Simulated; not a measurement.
# CuAl47N48: results and run times by method

The system is a supercell of composition CuAl47N48 with a charge of −2 per cell. A run at the HSE06 level (96 atoms, 1×1×1 shifted k mesh) needed 50 s, on one NVIDIA H100 GPU and 5 threads of an AMD EPYC 7R13 (Zen 3), building on an earlier run. Every run below took under a minute.

Cell: 96 atoms, edges of 10.842, 10.842 and 10.035 Å, angles of 90°, 90° and 120°, 10.64 Å³ per atom. Single points with forces, computed with an electronic-structure code. Settings: a 1×1×1 shifted k mesh; no spin polarisation. Each run used one NVIDIA H100 GPU and 5 threads of an AMD EPYC 7R13 (Zen 3).
- PBE (plane waves to 420 eV with PAW (an earlier set); started from an earlier run): 12 s; gap 2.80 eV, largest force 0.007 eV/Å
- r²SCAN (plane waves to 500 eV with PAW (an earlier set)): 21 s; gap 3.13 eV, largest force 0.106 eV/Å
- HSE06 (plane waves to 420 eV with PAW (an earlier set); started from an earlier run; also populations and analysis of states): 50 s; gap 4.32 eV, largest force 0.214 eV/Å

No ratio to PBE is drawn for r²SCAN or HSE06, since the runs differ in settings. From PBE to HSE06 the gap goes from 2.80 to 4.32 eV. A busy host probably lengthened the run of HSE06.

Times are wall-clock times, each measured once on a host shared with other jobs, which makes it rough. Other jobs may have used the GPU too. The program was a development build of December 2026, and later builds may differ in speed. Gaps lie between the cell's highest filled and lowest empty level on the k mesh. Results belong to these settings; their convergence is not shown here.
